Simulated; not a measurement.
# C10H11ClP2Pt at 3 levels of theory: results, times and hardware

C10H11ClP2Pt has 25 atoms, and is taken here with a charge of −1 and with spin multiplicity 2. A run at the PBE0-D4/def2-SVP level (281 basis functions) took 83 s, on 6 threads of an AMD EPYC. Every run below took under five minutes.

Neighbour distances include: Pt–Cl 2.44 Å, Pt–P 2.26 Å, C–P 1.73 Å, C–C 1.40 to 1.41 Å. Single points, computed with an electronic-structure code. Settings: def2-SVP (281 functions); unrestricted; no search from other starts; core potential. Each one ran with 6 threads of an AMD EPYC.
- PBE-D4 (started from an earlier run): 35 s; energy −1648.51837 hartree
- r²SCAN-D4 (started from an earlier run): 63 s; energy −1649.20013 hartree
- PBE0-D4: 83 s; energy −1648.58468 hartree

No ratio to PBE-D4 is drawn for r²SCAN-D4 or PBE0-D4, because of different settings or a start from an earlier run. The highest filled level lies above zero in at least one run, where the extra charge is then held only by the finite basis.

The PBE0-D4 run was launched with `dft run in.yaml --threads 6 --pin off --events-out ev --progress --plain --max-ram 7833MiB`.

Each time is the wall time of a single run on a host shared with other jobs, which makes it rough. The times of the program are those of a development build of December 2026. The results hold for the settings shown, and need not be converged.
